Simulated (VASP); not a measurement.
# Ba8Zr8O24: results and run times by method

The system is a supercell of composition Ba8Zr8O24. A run at the r²SCAN level (40 atoms, 1×1×1 shifted k mesh) took 13 min in VASP, with 1 MPI rank on an Intel Xeon.

Cell: 40 atoms, edges of 8.362 Å, angles of 90°, 14.62 Å³ per atom. Single points with forces and stress, computed with VASP 6.6.1. Settings: a 1×1×1 shifted k mesh; no spin polarisation; symmetry off. Each one ran with 1 MPI rank on an Intel Xeon.
- PBEsol (plane waves to 520 eV with PAW (Ba_sv, O, Zr_sv)): 3.6 min; gap 3.95 eV, pressure 3.6 GPa, largest force 0.199 eV/Å
- r²SCAN (plane waves to 580 eV with PAW (Ba_sv, O, Zr_sv); also fields on a grid): 13 min; gap 4.49 eV, pressure 6.7 GPa, largest force 0.317 eV/Å

No ratio is drawn from the two times, since the runs differ in settings. The time of r²SCAN includes a first step with PBE, which took 4.2 min.

Each step of the r²SCAN run was launched with `mpirun -np 1 vasp_std > vasp.out`.

Times are wall-clock times, each measured once on a shared host, where other jobs can slow it. Gaps lie between the cell's highest filled and lowest empty level on the k mesh. The 1×1×1 mesh is coarse, and a denser one would cost more. The results hold for the settings shown, and need not be converged.
